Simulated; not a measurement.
# CH3AlF2O2: results and run times by method

CH3AlF2O2 (SMILES C=[O+][Al-]([OH])([F])[F]) has 9 atoms, and is taken here as neutral and with spin multiplicity 3, which need not be its ground state. A run at the PBE0/def2-SVPD level (160 basis functions) needed 8.1 s, on 2 threads of an Arm Neoverse V2. Every run below took under ten seconds.

Neighbour distances include: Al–F 1.67 Å, Al–O 1.72 to 1.96 Å, C–O 1.22 Å, O–H 0.96 Å. Single point, computed with an electronic-structure code. Settings: def2-SVPD (160 functions); unrestricted. PBE0 took 8.1 s on 2 threads of an Arm Neoverse V2. Result: energy −631.68687 hartree.

Another geometry was used too. Neighbour distances include: Al–F 1.65 to 1.66 Å, Al–O 1.64 to 1.94 Å, C–O 1.20 Å, O–H 0.94 Å. Single point, run with an electronic-structure code. Settings: def2-SVP (103 functions); unrestricted; no search from other starts. r²SCAN-D4 took 4.5 s on 2 threads of an Arm Neoverse V2. Result: energy −631.95542 hartree.

The PBE0/def2-SVPD run was launched with `dft run input.yaml --threads 2 --pin off --max-ram 4350MiB --events-out events.jsonl --progress --plain --runs-dir runs`.

Each time is the wall time of a single run on a host shared with other jobs, which makes it rough. The program was a development build of December 2026, and later builds may differ in speed. Unless noted, its times include a search for a lower state from other starts. The results hold for the settings shown, and need not be converged.
